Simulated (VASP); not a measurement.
# ZnSn2N2: results and run times by method

The system is a crystal of composition ZnSn2N2. A relaxation of cell and atoms at the r²SCAN-D4 level (5 atoms, 7×7×3 k mesh) needed 13 min in VASP, with 1 MPI rank on an Intel Xeon Platinum 8488C (Sapphire Rapids).

Starting cell: 5 atoms, space group P-4m2, edges of 3.352, 3.352 and 8.064 Å, angles of 90°, 18.13 Å³ per atom. Relaxations of cell and atoms, run with VASP 6.6.1. Settings: plane waves to 600 eV with PAW (N, Sn_d, Zn); a 7×7×3 k mesh; no spin polarisation.
- LDA: 2.5 min with 1 MPI rank on an Intel Xeon 6975P-C (Granite Rapids); relaxed volume 16.81 Å³/atom, no gap
- PBEsol: 2.5 min with 1 MPI rank on an Intel Xeon 6975P-C (Granite Rapids); relaxed volume 17.29 Å³/atom, no gap
- r²SCAN-D4: 13 min with 1 MPI rank on an Intel Xeon Platinum 8488C (Sapphire Rapids); relaxed volume 17.27 Å³/atom, no gap

No ratio to LDA is drawn for r²SCAN-D4, since the runs differ in hardware and settings. The cell relaxes to 17.27 Å³ per atom with r²SCAN-D4, against 16.81 with LDA. The time of r²SCAN-D4 includes a first step with PBE, which took 33 s.

Each step of the r²SCAN-D4 run was launched with `mpirun -np 1 vasp_std > vasp.out`.

Times are wall-clock times, each measured once on a shared host, where other jobs can slow it. The results hold for the settings shown, and need not be converged.
